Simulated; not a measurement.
# The cost of calculations on Cd10H28S10

Cd10H28S10 has 48 atoms, and is taken here with a charge of −1 and with spin multiplicity 2. A run at the PBE0-D4/def2-TZVP level (938 basis functions) needed 37 s, on one NVIDIA H100 GPU and 4 threads of an AMD EPYC 7R13 (Zen 3). Every run below took under a minute.

Neighbour distances: Cd–Cd 3.15 to 3.48 Å, Cd–S 2.46 to 3.09 Å, Cd–H 1.68 to 1.91 Å, S–H 1.35 to 1.43 Å. No bond of normal length joins Cd9H26S10 and CdH2, which come within 3.15 Å. Single points, run with an electronic-structure code. Settings: def2-TZVP (938 functions); unrestricted; no search from other starts; density fitting; core potential. Each one ran with one NVIDIA H100 GPU and 4 threads of an AMD EPYC 7R13 (Zen 3).
- PBE-D4 (started from an earlier run): 25 s; energy −5675.04169 hartree
- PBE0-D4: 37 s; energy −5675.27804 hartree

No ratio is drawn from the two times, since the runs differ in settings. The highest filled level lies above zero in at least one run, where the extra charge is then held only by the finite basis.

The PBE0-D4 run was launched with `dft run in.yaml --threads 4 --pin off --events-out ev --progress --plain --max-ram 66560MiB --backend cuda --devices 0, --max-vram 37GiB`.

Each time is the wall time of a single run on a shared host, where other jobs can slow it. Other jobs may have used the GPU too. The program was a development build of December 2026, and later builds may differ in speed. Results belong to these settings; their convergence is not shown here.
